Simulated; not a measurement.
# CH4FGeSi: results and run times by method

CH4FGeSi (SMILES [CH3][GeH]=[Si]F) has 8 atoms, and is taken here as neutral and with spin multiplicity 2. A run at the r²SCAN-D4/def2-SVP level (98 basis functions) took 5.7 s, on 2 threads of an Intel Xeon Platinum 8259CL (Cascade Lake). Every run below took under ten seconds.

Neighbour distances include: Ge–Si 2.39 Å, Ge–C 2.04 Å, Si–F 1.64 Å, Ge–H 1.60 Å. Single points, computed with an electronic-structure code. Settings: unrestricted. Each run used 2 threads of an Intel Xeon Platinum 8259CL (Cascade Lake).

| Method | Basis | Energy (hartree) | Wall time | Notes |
| --- | --- | --- | --- | --- |
| r²SCAN-D4 | def2-SVP (98 functions) | −2506.26341 | 5.7 s | no search from other starts |
| HF | STO-3G (41 functions) | −2475.06988 | 0.95 s |  |

No cost ratio is given, since the runs differ in settings.

The r²SCAN-D4/def2-SVP run was launched with `dft run input.yaml --threads 2 --pin off --max-ram 4350MiB --events-out events.jsonl --progress --plain --runs-dir runs`.

Each time is the wall time of a single run on a host shared with other jobs, which makes it rough. The times of the program are those of a development build of December 2026. Unless noted, its times include a search for a lower state from other starts. The results hold for the settings shown, and need not be converged.
